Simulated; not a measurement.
# C2H2BZn at 2 levels of theory: results, times and hardware

C2H2BZn has 6 atoms, and is taken here with a charge of −1 and with spin multiplicity 1. A run at the r²SCAN-D4/def2-SVPD level (110 basis functions) needed 2.1 s, on 2 threads of an Intel Xeon at 2.7 GHz. Every run below took under ten seconds.

Neighbour distances: Zn–B 2.28 Å, C–C 1.25 Å, B–C 1.49 Å, B–H 1.23 Å. Single points, computed with an electronic-structure code. Each run used 2 threads of an Intel Xeon at 2.7 GHz.

| Method | Basis | Energy (hartree) | Wall time | Notes |
| --- | --- | --- | --- | --- |
| r²SCAN-D4 | def2-SVPD (110 functions) | −1881.17377 | 2.1 s | no search from other starts |
| HF | STO-3G (35 functions) | −1857.29178 | 0.84 s |  |

No cost ratio is given, since the runs differ in settings.

The r²SCAN-D4/def2-SVPD run was launched with `dft run input.yaml --threads 2 --pin off --max-ram 4350MiB --events-out events.jsonl --progress --plain --runs-dir runs`.

Times are wall-clock times, each measured once on a shared host, where other jobs can slow it. The times of the program are those of a development build of December 2026. Unless noted, its times include a search for a lower state from other starts. The results hold for the settings shown, and need not be converged.
